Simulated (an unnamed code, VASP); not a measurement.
H21O10F at 2 levels of theory: results, times and hardware

The system is a disordered cell of composition H21O10F. A run at the r²SCAN-D3(BJ) level (32 atoms, 1×1×1 k mesh) finished in 3.9 min in VASP, with 1 MPI rank on an Intel Xeon Platinum 8481C (Sapphire Rapids).

Starting cell: 32 atoms, edges of 6.938 Å, angles of 90°, 10.44 Å³ per atom. Relaxation of the atoms, computed with the unnamed code. Settings: plane waves to 420 eV with PAW; a 1×1×1 k mesh; no spin polarisation; PBE-D3(BJ). Result: gap 4.66 eV.

Another structure of this composition: 32 atoms, edges of 7.572 Å, angles of 90°, 13.57 Å³ per atom. Single point with forces and stress, run with VASP 6.6.1. Settings: plane waves to 580 eV with PAW (F, H, O); a 1×1×1 k mesh; no spin polarisation. r²SCAN-D3(BJ) took 3.9 min with 1 MPI rank on an Intel Xeon Platinum 8481C (Sapphire Rapids). Result: gap 5.33 eV, pressure −0.3 GPa, largest force 6.423 eV/Å.

The forces show that the atoms are well away from equilibrium. The time of r²SCAN-D3(BJ) includes a first step with PBE, which took 63 s.

Each step of the r²SCAN-D3(BJ) run was launched with:
    mpirun -np 1 vasp_gam > vasp.out

Each time is the wall time of a single run on a shared host, where other jobs can slow it. Gaps lie between the cell's highest filled and lowest empty level on the k mesh. The 1×1×1 mesh is coarse, and a denser one would cost more. Results belong to these settings; their convergence is not shown here.
